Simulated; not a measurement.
# C7H7Cl3HfO2: results and run times by method

C7H7Cl3HfO2 has 20 atoms, and is taken here as neutral and with spin multiplicity 1. A run at the CCSD(T)/def2-SVP level (247 basis functions) finished in 10 s, on one NVIDIA H100 GPU and 2 threads of an AMD EPYC 7R13 (Zen 3), building on an earlier run. Every run below took under a minute.

Neighbour distances include: Hf–Cl 2.36 to 2.37 Å, Hf–C 2.51 to 2.53 Å, C–O 1.22 to 1.43 Å, C–C 1.42 to 1.49 Å. Single points, run with an electronic-structure code. Settings: no search from other starts; core potential; started from an earlier run. Hardware for each run: one NVIDIA H100 GPU and 2 threads of an AMD EPYC 7R13 (Zen 3).

| Method | Basis | Energy (hartree) | Correlation energy (hartree) | HOMO–LUMO gap (eV) | Dipole (D) | Wall time | Notes |
| --- | --- | --- | --- | --- | --- | --- | --- |
| PBE-D4 | def2-TZVP (472 functions) | −1849.50768 | – | 3.85 | 3.43 | 6.0 s | density fitting; also forces |
| r²SCAN-D4 | def2-TZVP (472 functions) | −1850.25069 | – | 4.28 | – | 4.8 s | density fitting |
| HSE06-D4 | def2-TZVP (472 functions) | −1849.55683 | – | 5.17 | – | 7.5 s | density fitting |
| PBE0-D4 | def2-TZVP (472 functions) | −1849.60396 | – | 5.93 | 3.73 | 8.5 s | density fitting; also forces |
| ωB97X-V | def2-TZVP (472 functions) | −1850.18161 | – | 10.16 | – | 7.0 s | density fitting |
| PBE-QIDH | def2-TZVP (472 functions) | −1849.17520 | – | – | – | 8.5 s | 24 frozen orbitals; density fitting |
| MP2 | def2-TZVP (472 functions) | −1847.77937 | −2.42997 | – | – | 5.5 s | 24 frozen orbitals |
| RPA@PBE | def2-TZVP (472 functions) | −1848.95704 | −3.76479 | – | – | 11 s | 24 frozen orbitals |
| CCSD(T) | def2-SVP (247 functions) | −1846.45838 | −2.06283 | – | – | 10 s | 24 frozen orbitals |

No ratio to PBE-D4/def2-TZVP is drawn for the higher levels, because of different settings or a start from an earlier run.

The CCSD(T)/def2-SVP run was launched with `dft run in.yaml --threads 2 --pin off --events-out ev --progress --plain --max-ram 32768MiB --backend cuda --devices 0, --max-vram 18GiB`.

Times are wall-clock times, each measured once on a shared host, where other jobs can slow it. Other jobs may have used the GPU too. The times of the program are those of a development build of December 2026. Results belong to these settings; their convergence is not shown here.
